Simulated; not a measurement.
# How long does CCSD(T) take for C4H7NO2Si?

C4H7NO2Si (SMILES COc1ocnc1[SiH3]) has 15 atoms, and is taken here as neutral and with spin multiplicity 1. A run at the CCSD(T)/def2-SVP level (151 basis functions) took 1.9 min, on 2 threads of an Intel Xeon at 2.5 GHz (Skylake/Cascade Lake). Every run below took under five minutes.

Neighbour distances include: Si–C 1.86 Å, C–O 1.32 to 1.41 Å, C–N 1.28 to 1.40 Å, C–C 1.37 Å. Single points, run with an electronic-structure code. Hardware for each run: 2 threads of an Intel Xeon at 2.5 GHz (Skylake/Cascade Lake).
- MP2 (def2-TZVPP, 357 functions; 12 frozen orbitals): 41 s; energy −650.18936 hartree, correlation energy −1.42330 hartree
- CCSD(T) (def2-SVP, 151 functions; 12 frozen orbitals): 1.9 min; energy −649.49067 hartree, correlation energy −1.24340 hartree

No cost ratio is given, since the runs differ in settings.

Another geometry was used too. Neighbour distances include: Si–C 1.87 Å, C–O 1.34 to 1.42 Å, C–N 1.28 to 1.38 Å, C–C 1.37 Å. Single point, computed with an electronic-structure code. Settings: def2-SVP (151 functions); no search from other starts. r²SCAN-D4 took 6.6 s on 2 threads of an Intel Xeon at 2.5 GHz (Skylake/Cascade Lake). Result: energy −650.70878 hartree, HOMO–LUMO gap 4.85 eV.

The CCSD(T)/def2-SVP run was launched with `dft run input.yaml --threads 2 --pin off --max-ram 5220MiB --events-out events.jsonl --progress --plain --runs-dir runs`.

Times are wall-clock times, each measured once on a host shared with other jobs, which makes it rough. The program was a development build of December 2026, and later builds may differ in speed. Unless noted, its times include a search for a lower state from other starts. Results belong to these settings; their convergence is not shown here.
